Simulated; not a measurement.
# HSe2: results and run times by method

HSe2 has 3 atoms, and is taken here with a charge of +1 and with spin multiplicity 5, which need not be its ground state. A run at the CCSD(T)/def2-QZVPP level (208 basis functions) took 14 min, on 1 thread of an Arm Neoverse V2.

Neighbour distances: Se–Se 2.74 Å, Se–H 1.47 Å. Single points, run with an electronic-structure code.

| Method | Basis | Energy (hartree) | Correlation energy (hartree) | Wall time | Hardware | Notes |
| --- | --- | --- | --- | --- | --- | --- |
| BLYP | def2-QZVPP (208 functions) | −4803.48350 | – | 8.0 s | 1 thread, Arm Neoverse V2 | unrestricted |
| PBE | def2-QZVPP (208 functions) | −4802.68089 | – | 8.0 s | 1 thread, Arm Neoverse V2 | unrestricted |
| B97M-V | def2-QZVPP (208 functions) | −4802.51590 | – | 35 s | 1 thread, Arm Neoverse V2 | unrestricted |
| r²SCAN | def2-QZVPP (208 functions) | −4803.37416 | – | 20 s | 1 thread, Arm Neoverse V2 | unrestricted |
| HF | def2-QZVPP (208 functions) | −4800.03674 | – | 37 s | 1 thread, Arm Neoverse V2 | unrestricted |
| B3LYP | def2-QZVPP (208 functions) | −4803.46935 | – | 17 s | 1 thread, Arm Neoverse V2 | unrestricted |
| PBE0 | def2-QZVPP (208 functions) | −4802.82997 | – | 18 s | 1 thread, Arm Neoverse V2 | unrestricted |
| ωB97M-V | def2-QZVPP (208 functions) | −4803.12046 | – | 57 s | 1 thread, Arm Neoverse V2 | unrestricted |
| B2PLYP | def2-QZVPP (208 functions) | −4802.57061 | – | 29 s | 1 thread, Arm Neoverse V2 | 28 frozen orbitals; unrestricted |
| CCSD(T) | def2-TZVPP (110 functions) | −4800.20920 | −0.27781 | 4.2 s | 1 × NVIDIA H100 + 2 threads, AMD EPYC 7R13 (Zen 3) | 28 frozen orbitals; restricted open-shell |
| CCSD(T) | def2-QZVPP (208 functions) | −4800.32284 | −0.29686 | 14 min | 1 thread, Arm Neoverse V2 | 28 frozen orbitals; restricted open-shell |

No ratio to PBE/def2-QZVPP is drawn for the higher levels, because of different hardware or settings or searches for a lower state.

The CCSD(T)/def2-QZVPP run was launched with `dft run in.yaml --threads 1 --pin off --events-out ev --progress --plain --max-ram 2393MiB`.

Each time is the wall time of a single run on a host shared with other jobs, which makes it rough. Other jobs may have used the GPU too. The times of the program are those of a development build of December 2026. Unless noted, its times include a search for a lower state from other starts. Results belong to these settings; their convergence is not shown here.
